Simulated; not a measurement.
# The cost of calculations on C3H10Si4

C3H10Si4 (SMILES CC#C[SiH]1[SiH2][SiH2][SiH2]1) has 17 atoms, and is taken here as neutral and with spin multiplicity 1. A run at the CCSD(T)/def2-SVP level (164 basis functions) needed 53 s, on 2 threads of an Intel Xeon at 2.7 GHz.

Neighbour distances include: Si–Si 2.37 Å, Si–C 1.83 Å, C–C 1.23 to 1.45 Å, Si–H 1.51 Å. Single points, computed with an electronic-structure code. Hardware for each run: 2 threads of an Intel Xeon at 2.7 GHz.

| Method | Basis | Energy (hartree) | Correlation energy (hartree) | Wall time | Notes |
| --- | --- | --- | --- | --- | --- |
| MP2 | def2-TZVPP (401 functions) | −1276.14108 | −0.96133 | 31 s | 23 frozen orbitals |
| CCSD(T) | def2-SVP (164 functions) | −1275.55243 | −0.90665 | 53 s | 23 frozen orbitals |

No cost ratio is given, since the runs differ in settings.

Another geometry was used too. Neighbour distances include: Si–Si 2.35 to 2.37 Å, Si–C 1.85 Å, C–C 1.21 to 1.45 Å, Si–H 1.47 to 1.48 Å. Single point, computed with an electronic-structure code. Settings: def2-SVP (164 functions); no search from other starts. r²SCAN-D4 took 3.9 s on 2 threads of an Intel Xeon at 2.7 GHz. Result: energy −1277.61680 hartree.

The CCSD(T)/def2-SVP run was launched with `dft run input.yaml --threads 2 --pin off --max-ram 5220MiB --events-out events.jsonl --progress --plain --runs-dir runs`.

Each time is the wall time of a single run on a shared host, where other jobs can slow it. The times of the program are those of a development build of December 2026. Unless noted, its times include a search for a lower state from other starts. The results hold for the settings shown, and need not be converged.
